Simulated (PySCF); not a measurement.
# What ωB97X and PBE0 cost for C5H6F2O2

C5H6F2O2 (SMILES C=C(OC(F)F)C1CO1) has 15 atoms, and is taken here as neutral and with spin multiplicity 1. A TDDFT calculation at the PBE0/def2-SVPD level (240 basis functions) finished in 53 s in PySCF, on 1 thread of an Arm Neoverse V1.

Neighbour distances: C–F 1.34 to 1.36 Å, C–O 1.35 to 1.40 Å, C–C 1.32 to 1.49 Å, C–H 1.07 to 1.10 Å. TDDFT calculation with polarisability and fields on a grid, computed with PySCF 2.14.0 (with in-house routines). Settings: def2-SVPD (240 functions); density fitting. PBE0 (6 singlets and 2 triplets) took 53 s on 1 thread of an Arm Neoverse V1. Result: lowest singlet excitation 6.72 eV, HOMO–LUMO gap 7.27 eV.

Neighbour distances: C–F 1.34 to 1.36 Å, C–O 1.35 to 1.40 Å, C–C 1.32 to 1.49 Å, C–H 1.07 to 1.10 Å. NMR calculation, run with PySCF 2.14.0 (with in-house routines). Settings: pcSseg-1 (183 functions); density fitting; continuum solvent, methanol. ωB97X took 36 s on 1 thread of an Intel Xeon Platinum 8488C (Sapphire Rapids). Result: mean C shielding 92.3 ppm, mean H shielding 27.16 ppm, HOMO–LUMO gap 12.00 eV.

Times are wall-clock times, each measured once on a shared host, where other jobs can slow it. Results belong to these settings; their convergence is not shown here.
